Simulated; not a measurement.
# C2H6LiN at 6 levels of theory: results, times and hardware

C2H6LiN has 10 atoms, and is taken here as neutral and with spin multiplicity 1. A run at the CCSD(T)/def2-TZVPP level (196 basis functions) took 73 s, on 2 threads of an Arm Neoverse V1. Every run below took under five minutes.

Neighbour distances include: C–N 1.51 Å, C–C 1.51 Å, Li–N 1.89 Å, Li–C 1.91 Å. Single points, run with an electronic-structure code. Settings: def2-TZVPP (196 functions). Each one ran with 2 threads of an Arm Neoverse V1.

| Method | Energy (hartree) | Correlation energy (hartree) | HOMO–LUMO gap (eV) | Wall time | Notes |
| --- | --- | --- | --- | --- | --- |
| PBE-D4 | −141.91650 | – | – | 2.2 s |  |
| r²SCAN-D4 | −142.02724 | – | – | 4.4 s |  |
| B3LYP-D4 | −142.13956 | – | – | 2.7 s |  |
| PBE0-D4 | −141.93588 | – | 3.46 | 2.9 s |  |
| ωB97M-V | −142.03601 | – | – | 12 s |  |
| CCSD(T) | −141.81437 | −0.67917 | – | 73 s | 3 frozen orbitals |

With matching settings and hardware, r²SCAN-D4 took about 2.0 times as long as PBE-D4, ωB97M-V about 5.2 times and CCSD(T) about 33 times.

The CCSD(T) run was launched with `dft run in.yaml --threads 2 --pin off --events-out ev --progress --plain --max-ram 4352MiB`.

Times are wall-clock times, each measured once on a host shared with other jobs, which makes it rough. The program was a development build of December 2026, and later builds may differ in speed. Unless noted, its times include a search for a lower state from other starts. The results hold for the settings shown, and need not be converged.
